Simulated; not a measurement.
# How long does r²SCAN take for C4H6BNO?

C4H6BNO (SMILES NC1=C(O)BC=C1) has 13 atoms, and is taken here as neutral and with spin multiplicity 1. A run at the r²SCAN-D4/def2-SVP level (128 basis functions) needed 1.4 s, on 2 threads of an Intel Xeon 6975P-C (Granite Rapids). Every run below took under ten seconds.

Neighbour distances include: C–O 1.40 Å, C–N 1.36 Å, C–C 1.33 to 1.49 Å, B–C 1.52 to 1.60 Å. Single points, run with an electronic-structure code. Each run used 2 threads of an Intel Xeon 6975P-C (Granite Rapids).

| Method | Basis | Energy (hartree) | HOMO–LUMO gap (eV) | Wall time | Notes |
| --- | --- | --- | --- | --- | --- |
| r²SCAN-D4 | def2-SVP (128 functions) | −310.39720 | 1.10 | 1.4 s | no search from other starts |
| HF | STO-3G (41 functions) | −304.97793 | – | 0.18 s |  |

No cost ratio is given, since the runs differ in settings.

The r²SCAN-D4/def2-SVP run was launched with `dft run input.yaml --threads 2 --pin off --max-ram 5220MiB --events-out events.jsonl --progress --plain --runs-dir runs`.

Each time is the wall time of a single run on a shared host, where other jobs can slow it. The program was a development build of December 2026, and later builds may differ in speed. Unless noted, its times include a search for a lower state from other starts. The results hold for the settings shown, and need not be converged.
